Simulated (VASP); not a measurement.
# Cu3C2 at 2 levels of theory: results, times and hardware

The system is an interface cell of composition Cu3C2. A run at the r²SCAN level (5 atoms, 15×15×1 k mesh) took 9.2 min in VASP, with 1 MPI rank on an Intel Xeon. Every run below took under ten minutes.

Cell: 5 atoms, edges of 2.456, 2.456 and 21.033 Å, angles of 90°, 90° and 120°. Single point with forces, stress and fields on a grid, run with VASP 6.6.1. Settings: plane waves to 580 eV with PAW (C, Cu); a 15×15×1 k mesh; no spin polarisation. r²SCAN took 9.2 min with 1 MPI rank on an Intel Xeon. Result: no gap, largest force 0.008 eV/Å.

The time of r²SCAN includes a first step with PBE, which took 3.1 min.

Another structure of this composition: 5 atoms, edges of 2.457, 2.457 and 28.980 Å, angles of 90°, 90° and 120°. Single point with forces and stress, run with VASP 6.6.1. Settings: plane waves to 520 eV with PAW (C, Cu); a 10×10×1 k mesh; no spin polarisation. PBEsol-D4 took 80 s with 1 MPI rank on an AMD EPYC (Zen 5). Result: no gap, largest force 0.018 eV/Å.

Each step of the r²SCAN run was launched with `mpirun -np 1 vasp_std > vasp.out`.

Each time is the wall time of a single run on a shared host, where other jobs can slow it. The results hold for the settings shown, and need not be converged.
